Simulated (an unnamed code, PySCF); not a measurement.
What CCSD(T) cost for C4H4

C4H4 (SMILES C=C1C=C1) has 8 atoms, and is taken here as neutral and with spin multiplicity 1. A run at the CCSD(T)/def2-TZVPP level (180 basis functions) finished in 32 s in the unnamed code, on 2 threads of an Arm Neoverse V1.

Neighbour distances: C–C 1.31 to 1.43 Å, C–H 1.08 Å. Single points, computed with the unnamed code. Each run used 2 threads of an Arm Neoverse V1.

Method     Basis                       Energy (hartree)  Correlation energy (hartree)  HOMO–LUMO gap (eV)  Dipole (D)  Wall time  Notes
LDA        def2-TZVPP (180 functions)  −153.31276        –                             3.26                –           0.90 s
BLYP-D4    def2-TZVPP (180 functions)  −154.70612        –                             3.27                –           1.5 s
B97M-V     def2-TZVPP (180 functions)  −154.76889        –                             3.78                –           7.5 s
r²SCAN-D4  def2-TZVPP (180 functions)  −154.66504        –                             3.71                2.17        3.7 s      also forces
BHLYP-D4   def2-TZVPP (180 functions)  −154.66577        –                             7.43                –           2.1 s
HSE06-D4   def2-TZVPP (180 functions)  −154.56336        –                             4.64                –           2.3 s
PBE0-D4    def2-TZVPP (180 functions)  −154.57288        –                             5.43                –           2.2 s
PBE-QIDH   def2-TZVPP (180 functions)  −154.53721        –                             –                   –           3.5 s      4 frozen orbitals
MP2        def2-QZVPP (348 functions)  −154.39837        −0.66085                      –                   –           13 s       4 frozen orbitals
RPA@PBE    def2-TZVPP (180 functions)  −154.70496        −1.00821                      –                   –           4.1 s      4 frozen orbitals
CCSD(T)    def2-TZVPP (180 functions)  −154.40809        −0.67723                      –                   –           32 s       4 frozen orbitals

At the same numerical settings on the same kind of machine, PBE-QIDH/def2-TZVPP took about 2.3 times as long as BLYP-D4/def2-TZVPP, RPA@PBE/def2-TZVPP about 2.7 times and CCSD(T)/def2-TZVPP about 21 times. No ratio to BLYP-D4/def2-TZVPP is drawn for r²SCAN-D4/def2-TZVPP or MP2/def2-QZVPP, since the runs differ in settings.

Another geometry was used too. Neighbour distances: C–C 1.32 to 1.44 Å, C–H 1.09 Å. NMR calculations, computed with PySCF 2.14.0 (with in-house routines). Settings: density fitting. Hardware for each run: 1 thread of an Arm Neoverse N1.

Method  Basis                     Mean C shielding (ppm)  Mean H shielding (ppm)  HOMO–LUMO gap (eV)  Notes
PBE     pcSseg-2 (200 functions)  59.3                    25.19                   3.24
PBE0    pcSseg-1 (88 functions)   66.1                    25.21                   5.44                also field gradients

The CCSD(T)/def2-TZVPP run was launched with:
    dft run in.yaml --threads 2 --pin off --events-out ev --progress --plain --max-ram 4352MiB

Times are wall-clock times, each measured once on a shared host, where other jobs can slow it. The times of the unnamed code are those of a development build of December 2026. Unless noted, its times include a search for a lower state from other starts. The results hold for the settings shown, and need not be converged.
